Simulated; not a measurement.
# Ga49O72: results and run times by method

The system is a supercell of composition Ga49O72 with a charge of −1 per cell. A run at the HSE06 level (121 atoms, 1×1×1 shifted k mesh) needed 56 s, on one NVIDIA GB200 GPU and 8 threads of an Arm Neoverse V2. Every run below took under a minute.

Cell: 121 atoms, edges of 12.277, 9.142 and 11.621 Å, angles of 90°, 103.7° and 90°, 10.47 Å³ per atom. Single point with forces, populations and analysis of states, computed with an electronic-structure code. Settings: plane waves to 420 eV with PAW; a 1×1×1 shifted k mesh; no spin polarisation; symmetry off. HSE06 took 56 s on one NVIDIA GB200 GPU and 8 threads of an Arm Neoverse V2. Result: gap 0.83 eV, largest force 0.327 eV/Å.

At one k point in this cell, the results of HSE06 may be off.

Starting cell: 121 atoms, edges of 12.277, 9.142 and 11.621 Å, angles of 90°, 103.7° and 90°, 10.47 Å³ per atom. Its atoms' positions may differ from those above. Relaxation of the atoms, computed with an electronic-structure code. Further output: populations. Settings: plane waves to 420 eV with PAW; a 1×1×1 shifted k mesh; no spin polarisation; symmetry off. PBEsol took 21 s on one NVIDIA GB200 GPU and 8 threads of an Arm Neoverse V2. Result: gap 0.68 eV.

The HSE06 run was launched with `dft run in.yaml --threads 8 --pin off --max-ram 118750MiB --runs-dir r --events-out ev --progress --plain --backend cuda --devices 0, --max-vram 170GiB`.

Each time is the wall time of a single run on a shared host, where other jobs can slow it. Other jobs may have used the GPU too. The program was a development build of December 2026, and later builds may differ in speed. Gaps lie between the cell's highest filled and lowest empty level on the k mesh. The results hold for the settings shown, and need not be converged.
